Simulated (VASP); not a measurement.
# How long does r²SCAN take for Hg3Se2S?

The system is a crystal of composition Hg3Se2S. A relaxation of cell and atoms at the r²SCAN+rVV10 level (6 atoms, 9×9×4 k mesh) took 2.7 h in VASP, with 1 MPI rank on an AMD EPYC (Zen 5).

Starting cell: 6 atoms, space group P3m1, edges of 4.264, 4.264 and 10.444 Å, angles of 90°, 90° and 120°, 27.41 Å³ per atom. Relaxations of cell and atoms, computed with VASP 6.6.1. Settings: a 9×9×4 k mesh; no spin polarisation.

| Method | Basis | Relaxed volume (Å³/atom) | Gap (eV) | Wall time | Hardware |
| --- | --- | --- | --- | --- | --- |
| LDA | PAW (Hg, S, Se), 600 eV | 26.97 | none | 27 min | 1 MPI rank, Intel Xeon Platinum 8488C (Sapphire Rapids) |
| PBEsol | PAW (Hg, S, Se), 500 eV | 27.81 | none | 13 min | 1 MPI rank, AMD EPYC 9R45 (Zen 5) |
| r²SCAN+rVV10 | PAW (Hg, S, Se), 550 eV | 28.06 | none | 2.7 h | 1 MPI rank, AMD EPYC (Zen 5) |

No ratio to LDA is drawn for r²SCAN+rVV10, since the runs differ in hardware and settings. The time of r²SCAN+rVV10 includes a first relaxation with PBE, which took 17 min. A busy host probably lengthened the run of LDA.

Each step of the r²SCAN+rVV10 run was launched with `mpirun -np 1 vasp_std > vasp.out`.

Times are wall-clock times, each measured once on a host shared with other jobs, which makes it rough. Results belong to these settings; their convergence is not shown here.
